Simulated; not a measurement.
C4H4BrCl2F: results and run times by method

C4H4BrCl2F (SMILES FC(CCl)C(Cl)=CBr) has 12 atoms, and is taken here as neutral and with spin multiplicity 1. A run at the CCSD(T)/def2-SVP level (158 basis functions) took 16 s, on 4 threads of an AMD EPYC 9R45 (Zen 5). Every run below took under a minute.

Neighbour distances include: C–Br 1.87 Å, C–Cl 1.73 to 1.79 Å, C–F 1.38 Å, C–C 1.34 to 1.52 Å. Single points, computed with an electronic-structure code. Each one ran with 4 threads of an AMD EPYC 9R45 (Zen 5).

Method   Basis                       Energy (hartree)  Correlation energy (hartree)  HOMO–LUMO gap (eV)  Dipole (D)  Wall time  Notes
PBE0     def2-SVPD (230 functions)   −3747.57074       –                             6.45                1.05        3.0 s      also forces
MP2      def2-TZVPP (343 functions)  −3746.30132       −1.55596                      –                   –           4.8 s      24 frozen orbitals
CCSD(T)  def2-SVP (158 functions)    −3745.12786       −1.31395                      –                   –           16 s       24 frozen orbitals

No ratio to PBE0/def2-SVPD is drawn for MP2/def2-TZVPP or CCSD(T)/def2-SVP, since the runs differ in settings.

Another geometry was used too. Neighbour distances include: C–Br 1.87 Å, C–Cl 1.72 to 1.77 Å, C–F 1.38 Å, C–C 1.33 to 1.53 Å. Single point, run with an electronic-structure code. Settings: def2-SVP (158 functions); no search from other starts. r²SCAN-D4 took 0.80 s on 4 threads of an AMD EPYC 9R45 (Zen 5). Result: energy −3748.21083 hartree.

The CCSD(T)/def2-SVP run was launched with:
    dft run input.yaml --threads 4 --pin off --max-ram 7830MiB --events-out events.jsonl --progress --plain --runs-dir runs

Times are wall-clock times, each measured once on a shared host, where other jobs can slow it. The program was a development build of December 2026, and later builds may differ in speed. Unless noted, its times include a search for a lower state from other starts. Results belong to these settings; their convergence is not shown here.
